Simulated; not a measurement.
# The cost of calculations on Ga15As17

The system is a supercell of composition Ga15As17. A run at the HSE06 level (32 atoms, 1×1×1 shifted k mesh) needed 52 s, on one NVIDIA H100 GPU and 2 threads of an AMD EPYC 7R13 (Zen 3), building on an earlier run.

Cell: 32 atoms, edges of 9.812 Å, angles of 109.5°, 22.72 Å³ per atom. Single points with forces, computed with an electronic-structure code. Settings: a 1×1×1 shifted k mesh; no spin polarisation. Each one ran with one NVIDIA H100 GPU and 2 threads of an AMD EPYC 7R13 (Zen 3).
- LDA (plane waves to 420 eV with PAW (an earlier set)): 11 s; gap 1.05 eV, largest force 0.045 eV/Å
- PBE (plane waves to 550 eV with PAW (an earlier set)): 22 s; gap 1.11 eV, largest force 0.020 eV/Å
- r²SCAN (plane waves to 500 eV with PAW (an earlier set)): 12 s; gap 1.26 eV, largest force 0.113 eV/Å
- HSE06 (plane waves to 420 eV with PAW (an earlier set); started from an earlier run; also populations and analysis of states): 52 s; largest force 0.040 eV/Å

No ratio to PBE is drawn for r²SCAN or HSE06, since the runs differ in settings. At one k point in this cell, the results of HSE06 may be off.

Another structure of this composition, at the start: 32 atoms, edges of 9.814 Å, angles of 109.5°, 22.74 Å³ per atom. Relaxation of the atoms, run with an electronic-structure code. Settings: plane waves to 500 eV with PAW; a 2×2×2 shifted k mesh; no spin polarisation. r²SCAN took 3.2 min on 8 threads of an Arm Neoverse V1. Result: gap 0.80 eV.

The r²SCAN (relaxation) run was launched with `dft run input.yaml --threads 8 --pin off --max-ram 20480MiB --backend cpu --events-out ev --progress --plain --runs-dir out`.

Times are wall-clock times, each measured once on a host shared with other jobs, which makes it rough. Other jobs may have used the GPU too. The program was a development build of December 2026, and later builds may differ in speed. Gaps lie between the cell's highest filled and lowest empty level on the k mesh. The 1×1×1 mesh is coarse, and a denser one would cost more. The results hold for the settings shown, and need not be converged.
